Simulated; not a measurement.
C8H18: results and run times by method

C8H18 has 26 atoms, and is taken here with a charge of +1 and with spin multiplicity 2. A run at the CCSD(T)/6-31G level (108 basis functions) needed 2.7 min, on 1 thread of an AMD EPYC 9R45 (Zen 5). Every run below took under five minutes.

Neighbour distances: C–C 1.52 to 1.54 Å, C–H 1.09 to 1.10 Å. Single points, run with an electronic-structure code. Settings: 6-31G (108 functions); unrestricted. Hardware for each run: 1 thread of an AMD EPYC 9R45 (Zen 5).

Method   Energy (hartree)  Correlation energy (hartree)  Wall time  Notes
MP2      −313.66337        −0.73835                      24 s       8 frozen orbitals
CCSD     −313.76393        −0.83891                      1.9 min    8 frozen orbitals
CCSD(T)  −313.78691        −0.86189                      2.7 min    8 frozen orbitals

No ratio to MP2 is drawn for CCSD or CCSD(T), because of searches for a lower state. MP2 gives 86 % of the correlation energy of CCSD(T).

The CCSD(T) run was launched with:
    dft run in.yaml --threads 1 --pin off --max-ram 3480MiB --events-out events.jsonl --progress --plain --runs-dir runs

Times are wall-clock times, each measured once on a host shared with other jobs, which makes it rough. The program was a development build of December 2026, and later builds may differ in speed. Unless noted, its times include a search for a lower state from other starts. The results hold for the settings shown, and need not be converged.
